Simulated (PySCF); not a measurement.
# What PBE and B3LYP cost for CH7FO2Si2

CH7FO2Si2 (SMILES C[SiH](O)O[SiH2]F) has 13 atoms, and is taken here as neutral and with spin multiplicity 1. An NMR calculation at the B3LYP/pcSseg-1 level (151 basis functions) finished in 14 s in PySCF, on 1 thread of an Arm Neoverse V1. Every run below took under a minute.

Neighbour distances include: Si–F 1.64 Å, Si–O 1.64 to 1.68 Å, Si–C 1.86 Å, Si–H 1.48 Å. NMR calculations, run with PySCF 2.14.0 (with in-house routines). Settings: pcSseg-1 (151 functions); density fitting. Each run used 1 thread of an Arm Neoverse V1.
- BP86: 21 s; mean C shielding 176.5 ppm, mean H shielding 28.62 ppm, HOMO–LUMO gap 6.98 eV
- PBE: 21 s; mean C shielding 176.7 ppm, mean H shielding 28.54 ppm, HOMO–LUMO gap 6.86 eV
- B3LYP: 14 s; mean C shielding 176.3 ppm, mean H shielding 28.86 ppm, HOMO–LUMO gap 8.76 eV
- CAM-B3LYP: 19 s; mean C shielding 179.4 ppm, mean H shielding 28.80 ppm, HOMO–LUMO gap 11.64 eV
- PBE0: 14 s; mean C shielding 181.5 ppm, mean H shielding 28.70 ppm, HOMO–LUMO gap 9.23 eV

On like hardware and at like settings, PBE0 took about 0.66 times as long as PBE. A ratio under one can come from fewer iterations or a quieter host.

Each time is the wall time of a single run on a shared host, where other jobs can slow it. The results hold for the settings shown, and need not be converged.
